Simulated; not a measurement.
# ScNH3Br3: results and run times by method

The system is a periodic cell of composition ScNH3Br3. A run at the r²SCAN level (32 atoms, 4×3×3 k mesh) took 5.8 min, on 1 thread of an Arm Neoverse V1. Every run below took under ten minutes.

Cell: 32 atoms, space group P-1, edges of 7.392, 9.551 and 9.578 Å, angles of 73.1°, 77.8° and 80°, 19.62 Å³ per atom. Single points with forces, stress, populations and field gradients, computed with an electronic-structure code. Settings: a 4×3×3 k mesh; no spin polarisation. Each one ran with 1 thread of an Arm Neoverse V1.

| Method | Basis | Gap (eV) | Pressure (GPa) | Largest force (eV/Å) | Wall time |
| --- | --- | --- | --- | --- | --- |
| LDA | PAW, 420 eV | 2.87 | −2.1 | 0.481 | 3.1 min |
| r²SCAN | PAW, 500 eV | 3.42 | −0.2 | 0.354 | 5.8 min |

No cost ratio is given, since the runs differ in settings.

The r²SCAN run was launched with `dft run input.yaml --threads 1 --pin off --max-ram 3072MiB --backend cpu --events-out ev --progress --plain --runs-dir out`.

Each time is the wall time of a single run on a shared host, where other jobs can slow it. The times of the program are those of a development build of December 2026. Gaps are read on the k mesh, which can miss the band edges. Results belong to these settings; their convergence is not shown here.
